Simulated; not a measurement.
# What HF and r²SCAN cost for C3H6AgB

C3H6AgB (SMILES BC=C[CH2][Ag]) has 11 atoms, and is taken here as neutral and with spin multiplicity 1. A run at the r²SCAN-D4/def2-SVP level (117 basis functions) finished in 2.9 s, on 2 threads of an Arm Neoverse V1. Every run below took under ten seconds.

Neighbour distances include: Ag–C 2.16 Å, C–C 1.36 to 1.46 Å, B–C 1.52 Å, C–H 1.09 to 1.10 Å. Single points, computed with an electronic-structure code. Each one ran with 2 threads of an Arm Neoverse V1.
- r²SCAN-D4 (def2-SVP, 117 functions; no search from other starts; core potential): 2.9 s; energy −289.52757 hartree
- HF (STO-3G, 53 functions): 0.85 s; energy −5286.52840 hartree

No cost ratio is given, since the runs differ in settings.

The r²SCAN-D4/def2-SVP run was launched with `dft run input.yaml --threads 2 --pin off --max-ram 4350MiB --events-out events.jsonl --progress --plain --runs-dir runs`.

Times are wall-clock times, each measured once on a shared host, where other jobs can slow it. The times of the program are those of a development build of December 2026. Unless noted, its times include a search for a lower state from other starts. The results hold for the settings shown, and need not be converged.
